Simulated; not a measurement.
# The cost of calculations on CH5AlB

CH5AlB has 8 atoms, and is taken here as neutral and with spin multiplicity 2. A run at the r²SCAN-D4/def2-SVP level (71 basis functions) needed 3.6 s, on 1 thread of an Intel Xeon at 2.7 GHz. Every run below took under ten seconds.

Neighbour distances include: Al–C 2.08 Å, Al–B 2.11 Å, B–C 1.36 Å, Al–H 1.56 Å. No bond of normal length joins CH3AlB, H and H, which come within 0.82 Å. Single points, computed with an electronic-structure code. Settings: unrestricted. Each run used 1 thread of an Intel Xeon at 2.7 GHz.
- r²SCAN-D4 (def2-SVP, 71 functions; no search from other starts): 3.6 s; energy −307.98160 hartree
- HF (STO-3G, 24 functions): 0.69 s; energy −303.43585 hartree

No cost ratio is given, since the runs differ in settings. ⟨S²⟩ of the unrestricted determinant reaches 1.20, against 0.75 for a pure spin state.

The r²SCAN-D4/def2-SVP run was launched with `dft run input.yaml --threads 1 --pin off --max-ram 2610MiB --events-out events.jsonl --progress --plain --runs-dir runs`.

Each time is the wall time of a single run on a shared host, where other jobs can slow it. The program was a development build of December 2026, and later builds may differ in speed. Unless noted, its times include a search for a lower state from other starts. The results hold for the settings shown, and need not be converged.
